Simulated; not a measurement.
# C2H4Na at 2 levels of theory: results, times and hardware

C2H4Na has 7 atoms, and is taken here with a charge of −1 and with spin multiplicity 1. A run at the r²SCAN-D4/def2-SVPD level (90 basis functions) needed 14 s, on 1 thread of an Arm Neoverse V1.

Neighbour distances: Na–C 2.24 Å, C–C 1.49 Å, Na–H 1.69 Å, C–H 1.11 Å. Single points, run with an electronic-structure code. Each one ran with 1 thread of an Arm Neoverse V1.

| Method | Basis | Energy (hartree) | Wall time | Notes |
| --- | --- | --- | --- | --- |
| r²SCAN-D4 | def2-SVPD (90 functions) | −240.50386 | 14 s | no search from other starts |
| HF | STO-3G (23 functions) | −236.49848 | 0.16 s |  |

No cost ratio is given, since the runs differ in settings.

The r²SCAN-D4/def2-SVPD run was launched with `dft run input.yaml --threads 1 --pin off --max-ram 2610MiB --events-out events.jsonl --progress --plain --runs-dir runs`.

Each time is the wall time of a single run on a shared host, where other jobs can slow it. The program was a development build of December 2026, and later builds may differ in speed. Unless noted, its times include a search for a lower state from other starts. The results hold for the settings shown, and need not be converged.
